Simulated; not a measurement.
# What PBE and PBE-QIDH cost for C2H10B2

C2H10B2 has 14 atoms, and is taken here with a charge of +1 and with spin multiplicity 2. A run at the PBE-QIDH/def2-SVP level (106 basis functions) needed 8.0 s, on 4 threads of an AMD EPYC 7R43 (Zen 3). Every run below took under ten seconds.

Neighbour distances: B–C 1.58 Å, B–B 1.79 Å, C–H 1.10 Å, B–H 1.21 to 1.37 Å. Single points, computed with an electronic-structure code. Settings: unrestricted; no search from other starts. Hardware for each run: 4 threads of an AMD EPYC 7R43 (Zen 3).
- PBE-D4 (def2-TZVP, 184 functions; started from an earlier run): 2.9 s; energy −131.38051 hartree
- r²SCAN-D4 (def2-TZVP, 184 functions; started from an earlier run): 5.0 s; energy −131.49527 hartree
- PBE0-D4 (def2-TZVP, 184 functions; started from an earlier run): 3.2 s; energy −131.40195 hartree
- PBE-QIDH (def2-SVP, 106 functions; 4 frozen orbitals; also forces): 8.0 s; energy −131.18597 hartree

No ratio to PBE-D4/def2-TZVP is drawn for r²SCAN-D4/def2-TZVP, PBE0-D4/def2-TZVP or PBE-QIDH/def2-SVP, because of different settings or a start from an earlier run.

The PBE-QIDH/def2-SVP run was launched with `dft run in.yaml --threads 4 --pin off --events-out ev --progress --plain --max-ram 3916MiB`.

Times are wall-clock times, each measured once on a shared host, where other jobs can slow it. The program was a development build of December 2026, and later builds may differ in speed. Results belong to these settings; their convergence is not shown here.
